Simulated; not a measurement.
# How long does CCSD(T) take for MgBeH?

MgBeH has 3 atoms, and is taken here with a charge of +1 and with spin multiplicity 3, which need not be its ground state. A run at the CCSD(T)/def2-QZVPP level (129 basis functions) took 8.5 s, on 4 threads of an Intel Xeon at 2.6 GHz. Every run below took under a minute.

Neighbour distances: Mg–Be 2.58 Å, Mg–H 1.72 Å. Single points, computed with an electronic-structure code. Settings: unrestricted.

| Method | Basis | Energy (hartree) | Correlation energy (hartree) | Wall time | Hardware | Notes |
| --- | --- | --- | --- | --- | --- | --- |
| BLYP | def2-QZVPP (129 functions) | −215.01589 | – | 12 s | 1 thread, Intel Xeon at 2.6 GHz |  |
| PBE | def2-QZVPP (129 functions) | −214.85231 | – | 12 s | 1 thread, Intel Xeon at 2.6 GHz |  |
| B97M-V | def2-QZVPP (129 functions) | −214.98375 | – | 22 s | 1 thread, Intel Xeon at 2.6 GHz |  |
| r²SCAN | def2-QZVPP (129 functions) | −214.97259 | – | 15 s | 1 thread, Intel Xeon at 2.6 GHz |  |
| HF | def2-TZVPP (65 functions) | −214.45694 | – | 1.1 s | 1 thread, AMD EPYC 7R13 (Zen 3) |  |
| B3LYP | def2-QZVPP (129 functions) | −215.03870 | – | 3.0 s | 1 thread, Intel Xeon at 2.6 GHz |  |
| PBE0 | def2-QZVPP (129 functions) | −214.87421 | – | 3.1 s | 1 thread, Intel Xeon at 2.6 GHz |  |
| ωB97M-V | def2-QZVPP (129 functions) | −214.96837 | – | 10 s | 1 thread, Intel Xeon at 2.6 GHz |  |
| B2PLYP | def2-QZVPP (129 functions) | −214.87125 | – | 6.0 s | 1 thread, Intel Xeon at 2.6 GHz | 6 frozen orbitals |
| CCSD(T) | def2-QZVPP (129 functions) | −214.51581 | −0.04848 | 8.5 s | 4 threads, Intel Xeon at 2.6 GHz | 6 frozen orbitals |

No ratio to PBE/def2-QZVPP is drawn for the higher levels, because of different hardware or searches for a lower state. The T1 diagnostic reaches 0.048, so coupled cluster is less dependable here than usual. A busy host probably lengthened the runs of BLYP/def2-QZVPP, PBE/def2-QZVPP and r²SCAN/def2-QZVPP.

The CCSD(T)/def2-QZVPP run was launched with `dft run in.yaml --threads 4 --pin off --events-out ev --progress --plain --max-ram 9574MiB`.

Times are wall-clock times, each measured once on a host shared with other jobs, which makes it rough. The times of the program are those of a development build of December 2026. Unless noted, its times include a search for a lower state from other starts. Results belong to these settings; their convergence is not shown here.
